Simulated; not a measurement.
# CH6AlGaOSe at 8 levels of theory: results, times and hardware

CH6AlGaOSe has 11 atoms, and is taken here with a charge of +1 and with spin multiplicity 2. A run at the CCSD(T)/def2-TZVPP level (284 basis functions) finished in 49 s, on one NVIDIA H100 GPU and 2 threads of an AMD EPYC 7R13 (Zen 3). Every run below took under a minute.

Neighbour distances include: Ga–Se 2.45 Å, Al–Se 2.25 Å, Ga–Al 2.93 Å, Ga–O 2.10 Å. Single points, computed with an electronic-structure code. Settings: unrestricted. Hardware for each run: one NVIDIA H100 GPU and 2 threads of an AMD EPYC 7R13 (Zen 3).

| Method | Basis | Energy (hartree) | Correlation energy (hartree) | Wall time | Notes |
| --- | --- | --- | --- | --- | --- |
| PBE-D4 | def2-TZVPP (284 functions) | −4684.75928 | – | 21 s |  |
| r²SCAN-D4 | def2-TZVPP (284 functions) | −4685.57692 | – | 15 s |  |
| B3LYP-D4 | def2-TZVPP (284 functions) | −4685.80637 | – | 19 s |  |
| PBE0-D4 | def2-TZVPP (284 functions) | −4684.90447 | – | 18 s |  |
| ωB97M-V | def2-TZVPP (284 functions) | −4685.37300 | – | 54 s |  |
| B2PLYP | def2-TZVPP (284 functions) | −4684.72927 | – | 15 s | 25 frozen orbitals |
| MP2 | def2-QZVPP (542 functions) | −4682.81802 | −1.54269 | 20 s | 25 frozen orbitals |
| CCSD(T) | def2-TZVPP (284 functions) | −4682.20303 | −1.02829 | 49 s | 25 frozen orbitals |

No ratio to PBE-D4/def2-TZVPP is drawn for the higher levels, because of different settings or searches for a lower state.

The CCSD(T)/def2-TZVPP run was launched with `dft run in.yaml --threads 2 --pin off --events-out ev --progress --plain --max-ram 32768MiB --backend cuda --devices 0, --max-vram 18GiB`.

Times are wall-clock times, each measured once on a host shared with other jobs, which makes it rough. Other jobs may have used the GPU too. The times of the program are those of a development build of December 2026. Unless noted, its times include a search for a lower state from other starts. Results belong to these settings; their convergence is not shown here.
